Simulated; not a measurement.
# How long does r²SCAN take for VO2F?

The system is a periodic cell of composition VO2F. A run at the r²SCAN level (24 atoms, 5×5×2 k mesh) finished in 2.6 min, on 1 thread of an Arm Neoverse V1. Every run below took under five minutes.

Cell: 24 atoms, space group P3_1, edges of 5.119, 5.119 and 12.778 Å, angles of 90°, 90° and 120°, 12.08 Å³ per atom. Single points with forces, stress, populations and field gradients, run with an electronic-structure code. Settings: a 5×5×2 k mesh; no spin polarisation. Each run used 1 thread of an Arm Neoverse V1.
- PBE (plane waves to 420 eV with PAW): 74 s; gap 1.97 eV, pressure 3.1 GPa, largest force 0.409 eV/Å
- r²SCAN (plane waves to 500 eV with PAW; also fields on a grid): 2.6 min; gap 2.19 eV, pressure −2.4 GPa, largest force 0.752 eV/Å

No ratio is drawn from the two times, since the runs differ in settings.

The r²SCAN run was launched with `dft run input.yaml --threads 1 --pin off --max-ram 2560MiB --backend cpu --events-out ev --progress --plain --runs-dir out`.

Each time is the wall time of a single run on a host shared with other jobs, which makes it rough. The times of the program are those of a development build of December 2026. Gaps are read on the k mesh, which can miss the band edges. The results hold for the settings shown, and need not be converged.
